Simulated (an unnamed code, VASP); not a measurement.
# What r²SCAN cost for KScBr4

The system is a crystal of composition KScBr4. A relaxation of cell and atoms at the r²SCAN+rVV10 level (6 atoms, 4×4×4 k mesh) finished in 2.6 min in the unnamed code, on 2 threads of an Arm Neoverse V1.

Starting cell: 6 atoms, space group I-4, edges of 6.763 Å, angles of 104.7°, 104.7° and 119.6°, 38.75 Å³ per atom. Relaxation of cell and atoms, computed with the unnamed code. Settings: plane waves to 500 eV with PAW; a 4×4×4 k mesh; no spin polarisation. r²SCAN+rVV10 took 2.6 min on 2 threads of an Arm Neoverse V1. Result: relaxed volume 35.62 Å³/atom, gap 4.18 eV.

Starting cell: 6 atoms, space group P1, edges of 6.740, 6.885 and 6.752 Å, angles of 105.4°, 103.6° and 120.8°, 38.69 Å³ per atom. Relaxation of cell and atoms, run with VASP 6.6.1. Settings: plane waves to 500 eV with PAW (Br, K_sv, Sc_sv); a 4×4×4 k mesh; no spin polarisation. PBEsol result: relaxed volume 38.55 Å³/atom, gap 3.75 eV.

The r²SCAN+rVV10 run was launched with `dft run input.yaml --threads 2 --pin off --max-ram 2211MiB --backend cpu --events-out ev --progress --plain --runs-dir out`.

Times are wall-clock times, each measured once on a shared host, where other jobs can slow it. The unnamed code was a development build of December 2026, and later builds may differ in speed. Gaps are read on the k mesh, which can miss the band edges. Results belong to these settings; their convergence is not shown here.
